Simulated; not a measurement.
# C2HO2: results and run times by method

C2HO2 (SMILES O=C=[C+]O) has 5 atoms, and is taken here with a charge of +1 and with spin multiplicity 1. A run at the PBE0/def2-TZVPD level (163 basis functions) took 6.6 s, on 1 thread of an Intel Xeon at 2.5 GHz (Skylake/Cascade Lake). Every run below took under ten seconds.

Neighbour distances: C–O 1.14 to 1.23 Å, C–C 1.34 Å, O–H 1.00 Å. Single points, run with an electronic-structure code. Each one ran with 1 thread of an Intel Xeon at 2.5 GHz (Skylake/Cascade Lake).

| Method | Basis | Energy (hartree) | Wall time | Notes |
| --- | --- | --- | --- | --- |
| r²SCAN-D4 | def2-SVP (61 functions) | −226.51865 | 2.7 s | no search from other starts |
| HF | STO-3G (21 functions) | −222.67733 | 0.42 s |  |

No cost ratio is given, since the runs differ in settings.

Another geometry was used too. Neighbour distances: C–O 1.15 to 1.25 Å, C–C 1.33 Å, O–H 0.99 Å. Single point, computed with an electronic-structure code. Settings: def2-TZVPD (163 functions). PBE0 took 6.6 s on 1 thread of an Intel Xeon at 2.5 GHz (Skylake/Cascade Lake). Result: energy −226.64350 hartree.

The PBE0/def2-TZVPD run was launched with `dft run input.yaml --threads 1 --pin off --max-ram 2610MiB --events-out events.jsonl --progress --plain --runs-dir runs`.

Each time is the wall time of a single run on a host shared with other jobs, which makes it rough. The program was a development build of December 2026, and later builds may differ in speed. Unless noted, its times include a search for a lower state from other starts. The results hold for the settings shown, and need not be converged.
